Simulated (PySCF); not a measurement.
# Timings for C8H9BO2: WP04 and PBE0

C8H9BO2 (SMILES Bc1ccccc(OC)c1=O) has 20 atoms, and is taken here as neutral and with spin multiplicity 1. An NMR calculation at the PBE0/pcSseg-1 level (232 basis functions) finished in 1.9 min in PySCF, on 1 thread of an Intel Xeon at 2.5 GHz. Every run below took under five minutes.

Neighbour distances include: C–O 1.21 to 1.40 Å, C–C 1.37 to 1.50 Å, B–C 1.55 Å, C–H 1.09 to 1.10 Å. NMR calculations, computed with PySCF 2.14.0 (with in-house routines). Settings: density fitting.

| Method | Basis | Mean C shielding (ppm) | Mean H shielding (ppm) | HOMO–LUMO gap (eV) | Wall time | Hardware | Notes |
| --- | --- | --- | --- | --- | --- | --- | --- |
| PBE0 | pcSseg-1 (232 functions) | 43.1 | 25.06 | 4.03 | 1.9 min | 1 thread, Intel Xeon at 2.5 GHz | continuum solvent, dimethylsulfoxide |
| WP04 | pcSseg-2 (522 functions) | 28.7 | 26.03 | 3.28 | 2.0 min | 2 threads, Intel Xeon Platinum 8488C (Sapphire Rapids) |  |

No ratio is drawn from the two times, since the runs differ in hardware and settings.

Each time is the wall time of a single run on a shared host, where other jobs can slow it. The results hold for the settings shown, and need not be converged.
